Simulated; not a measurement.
# SiN3H5: results and run times by method

SiN3H5 (SMILES N#N.N[SiH3]) has 9 atoms, and is taken here as neutral and with spin multiplicity 1. A run at the CCSD(T)/def2-TZVPPD level (244 basis functions) took 28 s, on 4 threads of an AMD EPYC 9R45 (Zen 5). Every run below took under a minute.

Neighbour distances: Si–N 1.72 Å, N–N 1.09 Å, Si–H 1.49 Å, N–H 1.01 Å. No bond of normal length joins N2 and SiNH5, which come within 2.64 Å. Single points, run with an electronic-structure code. Each run used 4 threads of an AMD EPYC 9R45 (Zen 5).

| Method | Basis | Energy (hartree) | Correlation energy (hartree) | HOMO–LUMO gap (eV) | Wall time | Notes |
| --- | --- | --- | --- | --- | --- | --- |
| BLYP-D4 | def2-TZVPPD (244 functions) | −456.84331 | – | – | 0.85 s |  |
| PBE-D4 | def2-TZVPPD (244 functions) | −456.53002 | – | – | 0.80 s |  |
| B97M-V | def2-TZVPPD (244 functions) | −456.77365 | – | – | 2.1 s |  |
| r²SCAN-D4 | def2-TZVPPD (244 functions) | −456.75506 | – | – | 1.2 s |  |
| HF | STO-3G (29 functions) | −449.73953 | – | – | 0.10 s |  |
| HSE06-D4 | def2-TZVPPD (244 functions) | −456.54585 | – | – | 1.0 s |  |
| PBE0-D4 | def2-TZVPPD (244 functions) | −456.56131 | – | 6.84 | 0.95 s |  |
| ωB97M-V | def2-TZVPPD (244 functions) | −456.79950 | – | – | 2.5 s |  |
| B2PLYP | def2-TZVPPD (244 functions) | −456.63962 | – | – | 1.9 s | 8 frozen orbitals |
| MP2 | def2-QZVPPD (430 functions) | −456.13292 | −0.77609 | – | 6.0 s | 8 frozen orbitals |
| CCSD(T) | def2-TZVPPD (244 functions) | −456.12903 | −0.78834 | – | 28 s | 8 frozen orbitals |

With matching settings and hardware, ωB97M-V/def2-TZVPPD took about 1.2 times as long as B97M-V/def2-TZVPPD, B2PLYP/def2-TZVPPD about as long and CCSD(T)/def2-TZVPPD about 13 times. No ratio to B97M-V/def2-TZVPPD is drawn for PBE0-D4/def2-TZVPPD or MP2/def2-QZVPPD, because of different settings or a very short run.

The CCSD(T)/def2-TZVPPD run was launched with `dft run in.yaml --threads 4 --pin off --events-out ev --progress --plain --max-ram 9574MiB`.

Times are wall-clock times, each measured once on a shared host, where other jobs can slow it. The program was a development build of December 2026, and later builds may differ in speed. Unless noted, its times include a search for a lower state from other starts. The results hold for the settings shown, and need not be converged.
